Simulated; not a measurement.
# Timings for CH6ClInSn: HF and r²SCAN

CH6ClInSn has 10 atoms, and is taken here as neutral and with spin multiplicity 1. A run at the r²SCAN-D4/def2-SVP level (114 basis functions) finished in 1.8 s, on 2 threads of an Intel Xeon Platinum 8488C (Sapphire Rapids). Every run below took under ten seconds.

Neighbour distances include: In–Sn 3.38 Å, Sn–Cl 2.53 Å, In–Cl 2.47 Å, Sn–C 2.24 Å. Single points, run with an electronic-structure code. Each run used 2 threads of an Intel Xeon Platinum 8488C (Sapphire Rapids).

| Method | Basis | Energy (hartree) | HOMO–LUMO gap (eV) | Wall time | Notes |
| --- | --- | --- | --- | --- | --- |
| r²SCAN-D4 | def2-SVP (114 functions) | −906.28875 | 3.36 | 1.8 s | no search from other starts; core potential |
| HF | STO-3G (74 functions) | −12141.71987 | – | 1.3 s |  |

No cost ratio is given, since the runs differ in settings.

The r²SCAN-D4/def2-SVP run was launched with `dft run input.yaml --threads 2 --pin off --max-ram 4350MiB --events-out events.jsonl --progress --plain --runs-dir runs`.

Times are wall-clock times, each measured once on a shared host, where other jobs can slow it. The program was a development build of December 2026, and later builds may differ in speed. Unless noted, its times include a search for a lower state from other starts. Results belong to these settings; their convergence is not shown here.
